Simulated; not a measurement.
# CHAlBP: results and run times by method

CHAlBP has 5 atoms, and is taken here with a charge of +1 and with spin multiplicity 2. A run at the CCSD(T)/def2-SVP level (69 basis functions) took 6.0 s, on 1 thread of an Intel Xeon 6975P-C (Granite Rapids). Every run below took under a minute.

Neighbour distances: C–P 1.61 Å, B–C 1.41 Å, B–H 1.19 Å. No bond of normal length joins CHBP and Al, which come within 2.57 Å. Single points, run with an electronic-structure code. Settings: unrestricted. Hardware for each run: 1 thread of an Intel Xeon 6975P-C (Granite Rapids).

| Method | Basis | Energy (hartree) | Correlation energy (hartree) | Wall time | Notes |
| --- | --- | --- | --- | --- | --- |
| MP2 | def2-TZVPP (160 functions) | −645.88325 | −0.37854 | 23 s | 12 frozen orbitals |
| CCSD(T) | def2-SVP (69 functions) | −645.60777 | −0.37902 | 6.0 s | 12 frozen orbitals |

No ratio is drawn from the two times, since the runs differ in settings. ⟨S²⟩ of the unrestricted determinant reaches 1.11, against 0.75 for a pure spin state. The T1 diagnostic reaches 0.055, so coupled cluster is less dependable here than usual.

The CCSD(T)/def2-SVP run was launched with `dft run input.yaml --threads 1 --pin off --max-ram 2610MiB --events-out events.jsonl --progress --plain --runs-dir runs`.

Times are wall-clock times, each measured once on a host shared with other jobs, which makes it rough. The program was a development build of December 2026, and later builds may differ in speed. Unless noted, its times include a search for a lower state from other starts. The results hold for the settings shown, and need not be converged.
